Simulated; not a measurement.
# TaAlH2O3F4 at 10 levels of theory: results, times and hardware

TaAlH2O3F4 has 11 atoms, and is taken here as neutral and with spin multiplicity 1. A run at the CCSD(T)/def2-TZVPP level took 11 s, on one NVIDIA H100 GPU and 2 threads of an AMD EPYC 7R13 (Zen 3). Every run below took under a minute.

Neighbour distances include: Ta–Al 3.58 Å, Ta–F 1.88 to 1.89 Å, Ta–O 1.84 Å, Al–O 1.68 to 1.74 Å. Single points, computed with an electronic-structure code. Settings: def2-TZVPP; core potential.

| Method | Energy (hartree) | Dipole (D) | Wall time | Hardware | Notes |
| --- | --- | --- | --- | --- | --- |
| LDA | −921.26849 | 2.39 | 1.0 s | 8 threads, AMD EPYC 9R45 (Zen 5) | also forces |
| PBE-D4 | −925.83923 | 2.40 | 1.3 s | 8 threads, AMD EPYC 9R45 (Zen 5) | also forces |
| B97M-V | −926.27815 | 2.39 | 4.2 s | 8 threads, AMD EPYC 9R45 (Zen 5) | also forces |
| r²SCAN-D4 | −926.29382 | 2.35 | 2.3 s | 8 threads, AMD EPYC 9R45 (Zen 5) | also forces |
| B3LYP-D4 | −926.59834 | 2.34 | 2.5 s | 8 threads, AMD EPYC 9R45 (Zen 5) | also forces |
| PBE0-D4 | −925.79607 | 2.34 | 2.5 s | 8 threads, AMD EPYC 9R45 (Zen 5) | also forces |
| ωB97M-V | −926.29318 | 2.27 | 5.4 s | 8 threads, AMD EPYC 9R45 (Zen 5) | also forces |
| B2PLYP | −925.97086 | – | 3.3 s | 8 threads, AMD EPYC 9R45 (Zen 5) |  |
| MP2 | −924.81776 | – | 2.4 s | 8 threads, AMD EPYC 9R45 (Zen 5) |  |
| CCSD(T) | −924.87116 | – | 11 s | 1 × NVIDIA H100 + 2 threads, AMD EPYC 7R13 (Zen 3) |  |

On like hardware and at like settings, r²SCAN-D4 took about 1.8 times as long as PBE-D4, and ωB97M-V about 4.2 times. No ratio to PBE-D4 is drawn for B2PLYP, MP2 or CCSD(T), since the runs differ in hardware or settings.

The MP2 run was launched with `dft run input.yaml --threads 8 --pin off --max-ram 18432MiB --backend cpu --events-out ev --progress --plain --runs-dir out`.

Times are wall-clock times, each measured once on a shared host, where other jobs can slow it. Other jobs may have used the GPU too. The program was a development build of December 2026, and later builds may differ in speed. Unless noted, its times include a search for a lower state from other starts. Results belong to these settings; their convergence is not shown here.
